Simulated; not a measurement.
SiHSeF3 at 3 levels of theory: results, times and hardware

SiHSeF3 (SMILES F[Se][SiH](F)F) has 6 atoms, and is taken here as neutral and with spin multiplicity 1. A run at the CCSD(T)/def2-SVP level (97 basis functions) needed 9.9 s, on 2 threads of an Arm Neoverse V1. Every run below took under a minute.

Neighbour distances: Si–Se 2.27 Å, Se–F 1.78 Å, Si–F 1.61 Å, Si–H 1.47 Å. Single points, run with an electronic-structure code. Hardware for each run: 2 threads of an Arm Neoverse V1.

Method   Basis                       Energy (hartree)  Correlation energy (hartree)  Wall time  Notes
MP2      def2-TZVPP (197 functions)  −2989.08436       −1.12922                      5.4 s      17 frozen orbitals
CCSD(T)  def2-SVP (97 functions)     −2988.05888       −0.90980                      9.9 s      17 frozen orbitals

No ratio is drawn from the two times, since the runs differ in settings.

Another geometry was used too. Neighbour distances: Si–Se 2.25 Å, Se–F 1.84 Å, Si–F 1.59 Å, Si–H 1.44 Å. Single point, computed with an electronic-structure code. Settings: def2-SVP (97 functions); no search from other starts. r²SCAN-D4 took 1.8 s on 2 threads of an Arm Neoverse V1. Result: energy −2990.50469 hartree, HOMO–LUMO gap 2.82 eV.

The CCSD(T)/def2-SVP run was launched with:
    dft run input.yaml --threads 2 --pin off --max-ram 5220MiB --events-out events.jsonl --progress --plain --runs-dir runs

Times are wall-clock times, each measured once on a host shared with other jobs, which makes it rough. The program was a development build of December 2026, and later builds may differ in speed. Unless noted, its times include a search for a lower state from other starts. The results hold for the settings shown, and need not be converged.
